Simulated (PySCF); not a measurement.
# How long does PBE0 take for C5H13BGeO2?

C5H13BGeO2 (SMILES OB(O)C1C[CH2][GeH2][CH2]C1) has 22 atoms, and is taken here as neutral and with spin multiplicity 1. A run at the PBE0/6-31G* level (170 basis functions) needed 14 s in PySCF, on 1 thread of an Arm Neoverse V2. Every run below took under a minute.

Neighbour distances include: Ge–C 1.98 Å, B–O 1.35 to 1.36 Å, C–C 1.53 to 1.54 Å, B–C 1.61 Å. NMR calculation with field gradients, run with PySCF 2.14.0 (with in-house routines). Settings: 6-31G* (170 functions); density fitting. ωB97X-D took 41 s on 1 thread of an Arm Neoverse V2. Result: mean C shielding 174.3 ppm, mean H shielding 30.24 ppm, HOMO–LUMO gap 12.52 eV.

The geometry is the same as above. Single point, computed with PySCF 2.14.0 (with in-house routines). Settings: 6-31G* (170 functions); density fitting. PBE0 took 14 s on 1 thread of an Arm Neoverse V2. Result: energy −2449.76704 hartree, HOMO–LUMO gap 8.80 eV, dipole 2.84 D.

Each time is the wall time of a single run on a shared host, where other jobs can slow it. Results belong to these settings; their convergence is not shown here.
